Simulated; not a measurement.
# How long does CCSD(T) take for CH9BOSi2?

CH9BOSi2 (SMILES CBO[SiH2][SiH3]) has 14 atoms, and is taken here as neutral and with spin multiplicity 1. A run at the CCSD(T)/def2-TZVPP level (303 basis functions) needed 18 min, on 4 threads of an Arm Neoverse V1.

Neighbour distances include: Si–Si 2.34 Å, Si–O 1.66 Å, B–O 1.36 Å, B–C 1.56 Å. Single points, run with an electronic-structure code. Each run used 4 threads of an Arm Neoverse V1.

| Method | Basis | Energy (hartree) | Correlation energy (hartree) | HOMO–LUMO gap (eV) | Dipole (D) | Wall time | Notes |
| --- | --- | --- | --- | --- | --- | --- | --- |
| BLYP-D4 | def2-TZVPP (303 functions) | −722.68603 | – | 5.52 | – | 3.2 s |  |
| revPBE-D4 | def2-TZVPP (303 functions) | −722.58866 | – | 5.53 | – | 3.0 s |  |
| B97M-V | def2-TZVPP (303 functions) | −722.57656 | – | 5.98 | – | 14 s |  |
| r²SCAN-D4 | def2-TZVPP (303 functions) | −722.59799 | – | 6.07 | 1.01 | 7.0 s | also forces |
| CAM-B3LYP-D4 | def2-TZVPP (303 functions) | −722.68887 | – | 10.05 | – | 6.0 s |  |
| HSE06-D4 | def2-TZVPP (303 functions) | −722.30013 | – | 6.88 | – | 5.5 s |  |
| PBE0-D4 | def2-TZVPP (303 functions) | −722.32255 | – | 7.66 | – | 5.5 s |  |
| PBE-QIDH | def2-TZVPP (303 functions) | −722.12591 | – | – | – | 9.0 s | 13 frozen orbitals |
| MP2 | def2-QZVPP (581 functions) | −721.53246 | −0.81788 | – | – | 51 s | 13 frozen orbitals |
| RPA@PBE | def2-TZVPP (303 functions) | −721.97990 | −1.35780 | – | – | 8.0 s | 13 frozen orbitals |
| CCSD(T) | def2-TZVPP (303 functions) | −721.54795 | −0.85865 | – | – | 18 min | 13 frozen orbitals |

With matching settings and hardware, PBE-QIDH/def2-TZVPP took about 2.8 times as long as BLYP-D4/def2-TZVPP, RPA@PBE/def2-TZVPP about 2.5 times and CCSD(T)/def2-TZVPP about 330 times. No ratio to BLYP-D4/def2-TZVPP is drawn for r²SCAN-D4/def2-TZVPP or MP2/def2-QZVPP, since the runs differ in settings.

Times are wall-clock times, each measured once on a shared host, where other jobs can slow it. The times of the program are those of a development build of December 2026. Unless noted, its times include a search for a lower state from other starts. The results hold for the settings shown, and need not be converged.
